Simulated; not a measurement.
# AlSi47C47: results and run times by method

The system is a supercell of composition AlSi47C47 with a charge of +1 per cell. A run at the HSE06 level (95 atoms, 1×1×1 shifted k mesh) took 70 s, on 8 threads of an Intel Xeon 6975P-C (Granite Rapids), building on an earlier run. Every run below took under five minutes.

Cell: 95 atoms, edges of 10.718, 10.718 and 10.129 Å, angles of 90°, 90° and 120°, 10.61 Å³ per atom. Single points with forces, run with an electronic-structure code. Settings: no spin polarisation. Hardware for each run: 8 threads of an Intel Xeon 6975P-C (Granite Rapids).
- PBE (plane waves to 420 eV with PAW (an earlier set); 2×2×2 shifted mesh; started from an earlier run; also populations and analysis of states): 18 s; gap 1.96 eV, largest force 0.084 eV/Å
- r²SCAN (plane waves to 500 eV with PAW (an earlier set); 1×1×1 shifted mesh): 8.1 s; gap 2.31 eV, largest force 0.194 eV/Å
- HSE06 (plane waves to 420 eV with PAW (an earlier set); 1×1×1 shifted mesh; started from an earlier run; also populations and analysis of states): 70 s; gap 2.92 eV, largest force 0.281 eV/Å

No ratio to PBE is drawn for r²SCAN or HSE06, since the runs differ in settings.

The HSE06 run was launched with `dft run input.yaml --threads 8 --pin off --max-ram 19783MiB --backend cpu --events-out ev --progress --plain --runs-dir out`.

Times are wall-clock times, each measured once on a host shared with other jobs, which makes it rough. The program was a development build of December 2026, and later builds may differ in speed. Gaps lie between the cell's highest filled and lowest empty level on the k mesh. The results hold for the settings shown, and need not be converged.
